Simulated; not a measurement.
# What ωB97M-V and ωB97X cost for CH8GeSSi

CH8GeSSi has 12 atoms, and is taken here with a charge of −1 and with spin multiplicity 2. A run at the ωB97X/cc-pVTZ level (253 basis functions) needed 29 s, on 4 threads of an Intel Xeon Platinum 8581C (Emerald Rapids). Every run below took under a minute.

Neighbour distances include: Ge–C 1.96 Å, Si–S 2.14 Å, Si–C 1.86 Å, Ge–H 1.54 Å. Single points, run with an electronic-structure code. Hardware for each run: 4 threads of an Intel Xeon Platinum 8581C (Emerald Rapids).
- ωB97M-V (6-31G, 78 functions; unrestricted): 11 s; energy −2806.87357 hartree
- ωB97X (cc-pVTZ, 253 functions; restricted open-shell; density fitting): 29 s; energy −2807.66547 hartree

No cost ratio is given, since the runs differ in settings.

The ωB97X/cc-pVTZ run was launched with `dft run in.yaml --threads 4 --pin off --events-out ev --progress --plain --max-ram 10444MiB`.

Each time is the wall time of a single run on a shared host, where other jobs can slow it. The program was a development build of December 2026, and later builds may differ in speed. Unless noted, its times include a search for a lower state from other starts. The results hold for the settings shown, and need not be converged.
